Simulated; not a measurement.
# The cost of calculations on MnCu2

MnCu2 has 3 atoms, and is taken here as neutral and with spin multiplicity 4, which need not be its ground state. A run at the RPA@PBE/def2-TZVP level (135 basis functions) finished in 9.0 s, on 4 threads of an Arm Neoverse V2, building on an earlier run.

Neighbour distances: Mn–Cu 2.36 Å. Single points, run with an electronic-structure code. Settings: def2-TZVP (135 functions); unrestricted; no search from other starts; started from an earlier run. Each run used 4 threads of an Arm Neoverse V2.

| Method | Energy (hartree) | Correlation energy (hartree) | Wall time | Notes |
| --- | --- | --- | --- | --- |
| PBE-D4 | −4431.30577 | – | 10 s |  |
| B97M-V | −4431.05523 | – | 54 s |  |
| r²SCAN-D4 | −4431.95450 | – | 41 s |  |
| HF | −4427.64441 | – | 3.2 s |  |
| BHLYP-D4 | −4431.84382 | – | 7.5 s |  |
| HSE06-D4 | −4431.27590 | – | 9.5 s |  |
| PBE0-D4 | −4431.28750 | – | 11 s |  |
| RPA@PBE | −4429.12084 | −1.72079 | 9.0 s | 23 frozen orbitals |

No ratio to PBE-D4 is drawn for the higher levels, because of a start from an earlier run. ⟨S²⟩ of the unrestricted determinant reaches 5.83, against 3.75 for a pure spin state.

The RPA@PBE run was launched with `dft run in.yaml --threads 4 --pin off --events-out ev --progress --plain --max-ram 3916MiB`.

Times are wall-clock times, each measured once on a shared host, where other jobs can slow it. The times of the program are those of a development build of December 2026. Results belong to these settings; their convergence is not shown here.
